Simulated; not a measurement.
# Timings for Cd2SeO: PBE, HSE06 and more

The system is a crystal of composition Cd2SeO. A run at the HSE06 level (4 atoms, 4×4×4 k mesh) finished in 45 s, on 4 threads of an Intel Xeon Platinum 8259CL (Cascade Lake).

Cell: 4 atoms, space group R3m, edges of 6.971 Å, angles of 32.6°, 21.88 Å³ per atom. Single points with forces and stress, run with an electronic-structure code. Settings: no spin polarisation.

| Method | Basis | k mesh | Gap (eV) | Pressure (GPa) | Largest force (eV/Å) | Wall time | Hardware | Notes |
| --- | --- | --- | --- | --- | --- | --- | --- | --- |
| PBE | PAW, 420 eV | 6×6×6 | none | 2.3 | 0.070 | 2.8 s | 4 threads, Intel Xeon Platinum 8259CL (Cascade Lake) |  |
| r²SCAN | PAW, 500 eV | 6×6×6 | none | 0.0 | 0.024 | 7.7 s | 2 threads, AMD EPYC 7R13 (Zen 3) |  |
| HSE06 | PAW, 420 eV | 4×4×4 | none | 0.3 | 0.095 | 45 s | 4 threads, Intel Xeon Platinum 8259CL (Cascade Lake) | also fields on a grid |

No ratio to PBE is drawn for r²SCAN or HSE06, since the runs differ in hardware or settings.

Starting cell: 4 atoms, space group R3m, edges of 7.050 Å, angles of 32.7°, 22.68 Å³ per atom. Relaxation of cell and atoms, run with an electronic-structure code. Settings: plane waves to 500 eV with PAW; an 8×8×8 k mesh; no spin polarisation. r²SCAN took 1.8 min on 2 threads of an Intel Xeon Platinum 8259CL (Cascade Lake). Result: relaxed volume 21.88 Å³/atom, no gap.

The HSE06 run was launched with `dft run input.yaml --threads 4 --pin off --max-ram 3686MiB --backend cpu --events-out ev --progress --plain --runs-dir out`.

Times are wall-clock times, each measured once on a shared host, where other jobs can slow it. The times of the program are those of a development build of December 2026. The 4×4×4 mesh is coarse, and a denser one would cost more. The results hold for the settings shown, and need not be converged.
